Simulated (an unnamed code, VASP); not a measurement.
# NaP3Te2 at 2 levels of theory: results, times and hardware

The system is a crystal of composition NaP3Te2. A relaxation of cell and atoms at the r²SCAN+rVV10 level (6 atoms, 6×6×4 k mesh) needed 2.1 min in the unnamed code, on 2 threads of an AMD EPYC 7R13 (Zen 3).

Starting cell: 6 atoms, space group P3m1, edges of 4.717, 4.717 and 9.072 Å, angles of 90°, 90° and 120°, 29.13 Å³ per atom. Relaxation of cell and atoms, computed with the unnamed code. Settings: plane waves to 500 eV with PAW; a 6×6×4 k mesh; no spin polarisation. r²SCAN+rVV10 took 2.1 min on 2 threads of an AMD EPYC 7R13 (Zen 3). Result: relaxed volume 29.19 Å³/atom, no gap.

The cell is the same as at the start above. Single point with forces and stress, computed with VASP 6.6.1. Settings: plane waves to 500 eV with PAW (Na_pv, P, Te); a 6×6×2 k mesh; no spin polarisation; PBEsol. Result: no gap, pressure 0.1 GPa, largest force 0.037 eV/Å.

The r²SCAN+rVV10 run was launched with `dft run input.yaml --threads 2 --pin off --max-ram 20275MiB --backend cpu --events-out ev --progress --plain --runs-dir out`.

Each time is the wall time of a single run on a host shared with other jobs, which makes it rough. The times of the unnamed code are those of a development build of December 2026. Results belong to these settings; their convergence is not shown here.
